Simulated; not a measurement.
# Timings for GaSi63C64H: PBE, HSE06 and more

The system is a supercell of composition GaSi63C64H with a charge of −1 per cell. A run at the HSE06 level (129 atoms, 1×1×1 shifted k mesh) needed 1.8 min, on one NVIDIA H100 GPU and 4 threads of an AMD EPYC 7R13 (Zen 3), building on an earlier run. Every run below took under five minutes.

Cell: 129 atoms, edges of 12.388 Å, angles of 60°, 10.42 Å³ per atom. Single points with forces, computed with an electronic-structure code. Settings: spin-polarised; total moment held. Each one ran with one NVIDIA H100 GPU and 4 threads of an AMD EPYC 7R13 (Zen 3).
- PBE (plane waves to 420 eV with PAW (an earlier set); 2×2×2 shifted mesh; started from an earlier run; also populations, field gradients and analysis of states): 32 s; no gap, largest force 0.297 eV/Å, net moment 1.00 μB
- r²SCAN (plane waves to 500 eV with PAW (an earlier set); 2×2×2 shifted mesh): 14 s; no gap, largest force 0.258 eV/Å, net moment 1.00 μB
- HSE06 (plane waves to 420 eV with PAW (an earlier set); 1×1×1 shifted mesh; started from an earlier run; also populations, field gradients and analysis of states): 1.8 min; largest force 0.255 eV/Å

No ratio to PBE is drawn for r²SCAN or HSE06, since the runs differ in settings. At one k point in this cell, the results of HSE06 may be off.

Each time is the wall time of a single run on a host shared with other jobs, which makes it rough. Other jobs may have used the GPU too. The program was a development build of December 2026, and later builds may differ in speed. With spin, its times can include a search for a lower state. Results belong to these settings; their convergence is not shown here.
